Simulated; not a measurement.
Timings for SnSi2H2F: HF and r²SCAN

SnSi2H2F (SMILES F[Si]#[Sn][SiH2+]) has 6 atoms, and is taken here with a charge of +1 and with spin multiplicity 1. A run at the r²SCAN-D4/def2-SVP level (86 basis functions) took 6.6 s, on 1 thread of an AMD EPYC (Zen 3). Every run below took under ten seconds.

Neighbour distances: Sn–Si 2.61 to 2.77 Å, Si–F 1.64 Å, Si–H 1.53 to 1.58 Å. Single points, computed with an electronic-structure code. Each run used 1 thread of an AMD EPYC (Zen 3).

Method     Basis                    Energy (hartree)  HOMO–LUMO gap (eV)  Wall time  Notes
r²SCAN-D4  def2-SVP (86 functions)  −893.71887        0.63                6.6 s      no search from other starts; core potential
HF         STO-3G (52 functions)    −6633.41272       –                   3.6 s

No cost ratio is given, since the runs differ in settings.

The r²SCAN-D4/def2-SVP run was launched with:
    dft run input.yaml --threads 1 --pin off --max-ram 2610MiB --events-out events.jsonl --progress --plain --runs-dir runs

Each time is the wall time of a single run on a host shared with other jobs, which makes it rough. The program was a development build of December 2026, and later builds may differ in speed. Unless noted, its times include a search for a lower state from other starts. The results hold for the settings shown, and need not be converged.
